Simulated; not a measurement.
# How long does G₀W₀@PBE take for LiGaO2?

The system is a crystal of composition LiGaO2. A run at the G₀W₀@PBE level (4 atoms, 6×6×6 k mesh) finished in 14 min, on 2 threads of an Intel Xeon Platinum 8375C (Ice Lake).

Cell: 4 atoms, space group R-3m, edges of 5.087 Å, angles of 33.2°, 8.79 Å³ per atom. Single points, run with an electronic-structure code. Settings: no spin polarisation.

| Method | Basis | k mesh | Gap (eV) | Pressure (GPa) | Largest force (eV/Å) | Wall time | Hardware | Notes |
| --- | --- | --- | --- | --- | --- | --- | --- | --- |
| PBE | PAW, 420 eV | 8×8×8 | 4.18 | 7.5 | 0.424 | 1.2 s | 4 threads, Intel Xeon Platinum 8259CL (Cascade Lake) | also forces and stress |
| r²SCAN | PAW, 500 eV | 10×10×10 | 4.90 | 0.0 | 0.000 | 13 s | 2 threads, Arm Neoverse N1 | also forces, stress, bands on a path and fields on a grid |
| HSE06 | PAW, 420 eV | 8×8×8 | 5.94 | −0.5 | 0.092 | 7.5 min | 2 threads, Arm Neoverse N1 | also forces, stress and bands on a path |
| PBE0 | PAW, 420 eV | 8×8×8 | 6.67 | −0.5 | 0.097 | 7.5 min | 2 threads, Arm Neoverse N1 | also forces, stress, bands on a path and fields on a grid |
| G₀W₀@HSE06 | PAW, 420 eV | 6×6×6 | 7.01 | – | – | 8.1 min | 2 threads, Intel Xeon Platinum 8375C (Ice Lake) | 132 empty bands; screening to 140 eV; contour deformation |
| G₀W₀@LDA | PAW, 420 eV | 6×6×6 | 6.19 | – | – | 4.6 min | 2 threads, Intel Xeon Platinum 8375C (Ice Lake) | 132 empty bands; screening to 140 eV; contour deformation |
| G₀W₀@PBE | PAW, 420 eV | 6×6×6 | 6.20 | – | – | 14 min | 2 threads, Intel Xeon Platinum 8375C (Ice Lake) | 242 empty bands; screening to 210 eV; contour deformation |

No ratio to PBE is drawn for the higher levels, since the runs differ in hardware and settings. From PBE to HSE06 the gap goes from 4.18 to 5.94 eV. The 7.01 eV of G₀W₀@HSE06 is a quasiparticle gap; its starting point has 5.93 eV.

Starting cell: 4 atoms, space group R-3m, edges of 5.163 Å, angles of 33.2°, 9.16 Å³ per atom. Relaxations of cell and atoms, run with an electronic-structure code. Settings: a 10×10×10 k mesh; no spin polarisation. Each run used 2 threads of an Arm Neoverse N1.

| Method | Basis | Relaxed volume (Å³/atom) | Gap (eV) | Wall time | Notes |
| --- | --- | --- | --- | --- | --- |
| PBEsol | PAW, 420 eV | 8.84 | 4.03 | 34 s |  |
| r²SCAN | PAW, 500 eV | 8.79 | 4.90 | 48 s | also fields on a grid |

No cost ratio is given, since the runs differ in settings.

The G₀W₀@PBE run was launched with `dft run input.yaml --threads 2 --pin off --max-ram 3686MiB --backend cpu --events-out ev --progress --plain --runs-dir out`.

Times are wall-clock times, each measured once on a host shared with other jobs, which makes it rough. The times of the program are those of a development build of December 2026. Gaps are read on the k mesh, which can miss the band edges. The results hold for the settings shown, and need not be converged.
